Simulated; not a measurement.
# What PBE and CCSD(T) cost for C3H5N

C3H5N has 9 atoms, and is taken here as neutral and with spin multiplicity 1. A run at the CCSD(T)/def2-TZVPP level (194 basis functions) took 76 s, on 2 threads of an Arm Neoverse V1.

Neighbour distances: C–N 1.47 Å, C–C 1.30 to 1.67 Å, N–H 1.02 to 1.03 Å, C–H 1.09 Å. Single points, computed with an electronic-structure code. Settings: def2-TZVPP (194 functions). Hardware for each run: 2 threads of an Arm Neoverse V1.
- PBE-D4: 2.1 s; energy −171.72588 hartree
- r²SCAN-D4: 4.5 s; energy −171.83550 hartree
- B3LYP-D4: 3.1 s; energy −171.95196 hartree
- PBE0-D4: 3.1 s; energy −171.73593 hartree, HOMO–LUMO gap 4.51 eV
- ωB97M-V: 9.5 s; energy −171.86408 hartree
- CCSD(T) (4 frozen orbitals): 76 s; energy −171.57081 hartree, correlation energy −0.75589 hartree

With matching settings and hardware, r²SCAN-D4 took about 2.2 times as long as PBE-D4, ωB97M-V about 4.6 times and CCSD(T) about 37 times.

The CCSD(T) run was launched with `dft run in.yaml --threads 2 --pin off --events-out ev --progress --plain --max-ram 4352MiB`.

Each time is the wall time of a single run on a host shared with other jobs, which makes it rough. The program was a development build of December 2026, and later builds may differ in speed. Unless noted, its times include a search for a lower state from other starts. Results belong to these settings; their convergence is not shown here.
